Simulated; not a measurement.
# What HF and r²SCAN cost for Si4NH9

Si4NH9 has 14 atoms, and is taken here as neutral and with spin multiplicity 1. A run at the r²SCAN-D4/def2-SVP level (131 basis functions) finished in 3.3 s, on 2 threads of an Arm Neoverse V2. Every run below took under ten seconds.

Neighbour distances: Si–Si 2.26 to 2.45 Å, Si–N 1.74 to 1.75 Å, Si–H 1.47 to 1.50 Å, N–H 1.01 Å. No bond of normal length joins Si4NH7, H and H, which come within 0.78 Å. Single points, computed with an electronic-structure code. Hardware for each run: 2 threads of an Arm Neoverse V2.
- r²SCAN-D4 (def2-SVP, 131 functions; no search from other starts): 3.3 s; energy −1217.51304 hartree, HOMO–LUMO gap 1.38 eV
- HF (STO-3G, 50 functions): 0.30 s; energy −1201.26905 hartree

No ratio is drawn from the two times, since the runs differ in settings.

The r²SCAN-D4/def2-SVP run was launched with `dft run input.yaml --threads 2 --pin off --max-ram 4350MiB --events-out events.jsonl --progress --plain --runs-dir runs`.

Each time is the wall time of a single run on a host shared with other jobs, which makes it rough. The times of the program are those of a development build of December 2026. Unless noted, its times include a search for a lower state from other starts. The results hold for the settings shown, and need not be converged.
